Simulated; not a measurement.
# The cost of calculations on BSi15C16

The system is a supercell of composition BSi15C16. A run at the HSE06 level (32 atoms, 1×1×1 shifted k mesh) needed 33 s, on one NVIDIA H100 GPU and 2 threads of an AMD EPYC 7R13 (Zen 3), building on an earlier run. Every run below took under five minutes.

Cell: 32 atoms, edges of 6.188, 6.188 and 10.129 Å, angles of 90°, 90° and 120°, 10.50 Å³ per atom. Single points with forces, run with an electronic-structure code. Settings: a 1×1×1 shifted k mesh; spin-polarised; total moment held. Each one ran with one NVIDIA H100 GPU and 2 threads of an AMD EPYC 7R13 (Zen 3).

| Method | Basis | Gap (eV) | Largest force (eV/Å) | Net moment (μB) | Wall time | Notes |
| --- | --- | --- | --- | --- | --- | --- |
| PBE | PAW (an earlier set), 550 eV | 0.17 | 0.014 | 1.00 | 5.5 s |  |
| r²SCAN | PAW (an earlier set), 500 eV | 0.27 | 0.262 | 1.00 | 12 s |  |
| HSE06 | PAW (an earlier set), 420 eV | – | 0.193 | – | 33 s | started from an earlier run; also populations, field gradients and analysis of states |

No ratio to PBE is drawn for r²SCAN or HSE06, since the runs differ in settings. At one k point in this cell, the results of HSE06 may be off.

Another structure of this composition, at the start: 32 atoms, edges of 6.155, 6.155 and 10.077 Å, angles of 90°, 90° and 120°, 10.33 Å³ per atom. Relaxation of the atoms, run with an electronic-structure code. Further output: populations and fields on a grid. Settings: plane waves to 500 eV with PAW; a 2×2×2 k mesh; spin-polarised. r²SCAN took 4.1 min on 8 threads of an Intel Xeon at 2.5 GHz (Skylake/Cascade Lake). Result: no gap, net moment 0.22 μB.

The r²SCAN (relaxation) run was launched with `dft run input.yaml --threads 8 --pin off --max-ram 20480MiB --backend cpu --events-out ev --progress --plain --runs-dir out`.

Times are wall-clock times, each measured once on a shared host, where other jobs can slow it. Other jobs may have used the GPU too. The times of the program are those of a development build of December 2026. With spin, its times can include a search for a lower state. Gaps lie between the cell's highest filled and lowest empty level on the k mesh. The 1×1×1 and 2×2×2 meshes are coarse, and a denser one would cost more. Some runs may not have reached the lowest state. The results hold for the settings shown, and need not be converged.
